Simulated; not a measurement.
# Timings for CHBO: HF and r²SCAN

CHBO has 4 atoms, and is taken here as neutral and with spin multiplicity 1. A run at the r²SCAN-D4/def2-TZVP level (99 basis functions) took 3.6 s, on 1 thread of an Arm Neoverse V2. Every run below took under ten seconds.

Neighbour distances: C–O 1.29 Å, O–H 0.98 Å. No bond of normal length joins B and CHO, which come within 2.03 Å. Single point with forces, run with an electronic-structure code. Settings: def2-TZVP (99 functions). r²SCAN-D4 took 3.6 s on 1 thread of an Arm Neoverse V2. Result: energy −138.44380 hartree, dipole 2.42 D.

Another geometry was used too. Neighbour distances: C–O 1.28 Å, O–H 0.95 Å. No bond of normal length joins B and CHO, which come within 2.09 Å. Single point with forces, run with an electronic-structure code. Settings: def2-TZVP (99 functions). HF took 1.4 s on 1 thread of an Arm Neoverse V2. Result: energy −137.74117 hartree, dipole 1.77 D.

The r²SCAN-D4 run was launched with `dft run input.yaml --threads 1 --pin off --max-ram 2560MiB --backend cpu --events-out ev --progress --plain --runs-dir out`.

Times are wall-clock times, each measured once on a shared host, where other jobs can slow it. The times of the program are those of a development build of December 2026. Unless noted, its times include a search for a lower state from other starts. The results hold for the settings shown, and need not be converged.
